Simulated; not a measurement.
# C2H6BFO2: results and run times by method

C2H6BFO2 (SMILES CB(O)OCF) has 12 atoms, and is taken here as neutral and with spin multiplicity 1. A run at the CCSD(T)/def2-TZVPP level (270 basis functions) finished in 2.5 min, on 4 threads of an Intel Xeon Platinum 8488C (Sapphire Rapids). Every run below took under five minutes.

Neighbour distances include: C–F 1.37 Å, C–O 1.37 Å, B–O 1.36 to 1.38 Å, B–C 1.57 Å. Single points, run with an electronic-structure code. Hardware for each run: 4 threads of an Intel Xeon Platinum 8488C (Sapphire Rapids).

| Method | Basis | Energy (hartree) | Correlation energy (hartree) | HOMO–LUMO gap (eV) | Dipole (D) | Wall time | Notes |
| --- | --- | --- | --- | --- | --- | --- | --- |
| PBE-D4 | def2-TZVPP (270 functions) | −354.83048 | – | 7.38 | 1.54 | 1.8 s | also forces |
| r²SCAN-D4 | def2-TZVPP (270 functions) | −355.05179 | – | 8.18 | 1.59 | 2.8 s | also forces |
| B3LYP-D4 | def2-TZVPP (270 functions) | −355.25174 | – | 9.38 | 1.66 | 3.1 s | also forces |
| PBE0-D4 | def2-TZVPP (270 functions) | −354.84779 | – | 9.94 | – | 2.0 s |  |
| ωB97X-V | def2-TZVPP (270 functions) | −355.11728 | – | 14.23 | – | 4.8 s |  |
| B2PLYP | def2-TZVPP (270 functions) | −354.98255 | – | – | – | 3.9 s | 6 frozen orbitals |
| MP2 | def2-QZVPP (522 functions) | −354.61964 | −1.25403 | – | – | 19 s | 6 frozen orbitals |
| CCSD(T) | def2-TZVPP (270 functions) | −354.58529 | −1.23596 | – | – | 2.5 min | 6 frozen orbitals |

With matching settings and hardware, r²SCAN-D4/def2-TZVPP took about 1.6 times as long as PBE-D4/def2-TZVPP, and B3LYP-D4/def2-TZVPP about 1.7 times. No ratio to PBE-D4/def2-TZVPP is drawn for the other higher levels, since the runs differ in settings.

The CCSD(T)/def2-TZVPP run was launched with `dft run in.yaml --threads 4 --pin off --events-out ev --progress --plain --max-ram 10444MiB`.

Each time is the wall time of a single run on a host shared with other jobs, which makes it rough. The times of the program are those of a development build of December 2026. Unless noted, its times include a search for a lower state from other starts. Results belong to these settings; their convergence is not shown here.
